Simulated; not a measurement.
# The cost of calculations on HfSnTe4

The system is a crystal of composition HfSnTe4. A run at the r²SCAN level (6 atoms, 6×10×6 k mesh) needed 2.9 min, on 4 threads of an Arm Neoverse V2. Every run below took under five minutes.

Cell: 6 atoms, space group P2/m, edges of 7.279, 3.989 and 7.428 Å, angles of 90°, 90.6° and 90°, 35.94 Å³ per atom. Single points with forces and stress, computed with an electronic-structure code. Settings: no spin polarisation. Each one ran with 4 threads of an Arm Neoverse V2.

| Method | Basis | k mesh | Gap (eV) | Pressure (GPa) | Largest force (eV/Å) | Wall time | Notes |
| --- | --- | --- | --- | --- | --- | --- | --- |
| PBE | PAW, 420 eV | 4×4×4 | none | 0.2 | 0.094 | 4.6 s |  |
| PBEsol | PAW, 420 eV | 6×10×6 | none | −2.2 | 0.244 | 1.7 min | also bands on a path, DOS, Bader charges, populations and fields on a grid |
| r²SCAN | PAW, 500 eV | 6×10×6 | none | −0.8 | 0.228 | 2.9 min | also bands on a path, DOS, Bader charges, populations and fields on a grid |

No ratio to PBE is drawn for r²SCAN, since the runs differ in settings.

The r²SCAN run was launched with `dft run input.yaml --threads 4 --pin off --max-ram 8192MiB --backend cpu --events-out ev --progress --plain --runs-dir out`.

Times are wall-clock times, each measured once on a host shared with other jobs, which makes it rough. The program was a development build of December 2026, and later builds may differ in speed. Results belong to these settings; their convergence is not shown here.
